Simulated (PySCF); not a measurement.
# TbH2OF3 at 2 levels of theory: results, times and hardware

TbH2OF3 has 7 atoms, and is taken here with a charge of +1 and with spin multiplicity 1. A run at the CAM-B3LYP level (96 basis functions) took 7.3 s in PySCF, on 2 threads of an AMD EPYC 7R43 (Zen 3), building on an earlier run. Every run below took under ten seconds.

Neighbour distances: Tb–F 1.92 Å, Tb–O 2.28 Å, O–H 0.98 Å. Single points with forces, run with PySCF 2.14.0. Settings: Tb lcecp-2-SVP with ECP53, F def2-SVP, O def2-SVP, H def2-SVP (96 functions); density fitting; 7 f electrons in the core, outside the multiplicity; started from an earlier run. Each one ran with 2 threads of an AMD EPYC 7R43 (Zen 3).

| Method | Energy (hartree) | HOMO–LUMO gap (eV) | Wall time |
| --- | --- | --- | --- |
| BLYP | −418.97422 | 6.89 | 7.1 s |
| CAM-B3LYP | −418.89399 | 12.27 | 7.3 s |

No ratio is drawn from the two times, because of a start from an earlier run.

The CAM-B3LYP run was launched with `OMP_NUM_THREADS=2 python run.py`.

Each time is the wall time of a single run on a shared host, where other jobs can slow it. Results belong to these settings; their convergence is not shown here.
